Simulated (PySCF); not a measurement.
# How long does PBE0 take for C7H10S?

C7H10S (SMILES S=C=CC1CCCC1) has 18 atoms, and is taken here as neutral and with spin multiplicity 1. An NMR calculation at the PBE0/pcSseg-1 level (193 basis functions) needed 33 s in PySCF, on 1 thread of an Arm Neoverse V1.

Neighbour distances: C–S 1.56 Å, C–C 1.30 to 1.54 Å, C–H 1.08 to 1.09 Å. NMR calculations, computed with PySCF 2.14.0 (with in-house routines). Settings: pcSseg-1 (193 functions); density fitting. Each run used 1 thread of an Arm Neoverse V1.

| Method | Mean C shielding (ppm) | Mean H shielding (ppm) | HOMO–LUMO gap (eV) | Wall time | Notes |
| --- | --- | --- | --- | --- | --- |
| PW91 | 105.6 | 29.55 | 2.23 | 43 s |  |
| PBE0 | 111.2 | 29.66 | 4.20 | 33 s | also field gradients and a triplet excitation |

No cost ratio is given, since the runs differ in settings.

Times are wall-clock times, each measured once on a shared host, where other jobs can slow it. Results belong to these settings; their convergence is not shown here.
